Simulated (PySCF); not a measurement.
# C2H6FPSi at 5 levels of theory: results, times and hardware

C2H6FPSi (SMILES FC1C[SiH]1P) has 11 atoms, and is taken here as neutral and with spin multiplicity 1. An NMR calculation at the B3LYP/pcSseg-2 level (278 basis functions) took 37 s in PySCF, on 1 thread of an Arm Neoverse V1.

Neighbour distances include: Si–P 2.25 Å, Si–C 1.88 Å, C–F 1.37 Å, C–C 1.52 Å. NMR calculations, computed with PySCF 2.14.0 (with in-house routines). Settings: pcSseg-2 (278 functions); density fitting. Each one ran with 1 thread of an Arm Neoverse V1.
- B97-D: 49 s; mean C shielding 133.3 ppm, mean H shielding 28.99 ppm, HOMO–LUMO gap 4.49 eV
- PBE: 49 s; mean C shielding 132.3 ppm, mean H shielding 28.74 ppm, HOMO–LUMO gap 4.44 eV
- B3LYP: 37 s; mean C shielding 134.7 ppm, mean H shielding 29.03 ppm, HOMO–LUMO gap 5.99 eV
- B97-2: 29 s; mean C shielding 140.2 ppm, mean H shielding 29.00 ppm, HOMO–LUMO gap 6.13 eV
- PBE0: 29 s; mean C shielding 140.5 ppm, mean H shielding 28.87 ppm, HOMO–LUMO gap 6.39 eV

On like hardware and at like settings, B3LYP took about 0.75 times as long as PBE. A ratio under one can come from fewer iterations or a quieter host. No ratio to PBE is drawn for B97-2 or PBE0, because of possibly different loads on the hosts.

Each time is the wall time of a single run on a shared host, where other jobs can slow it. The results hold for the settings shown, and need not be converged.
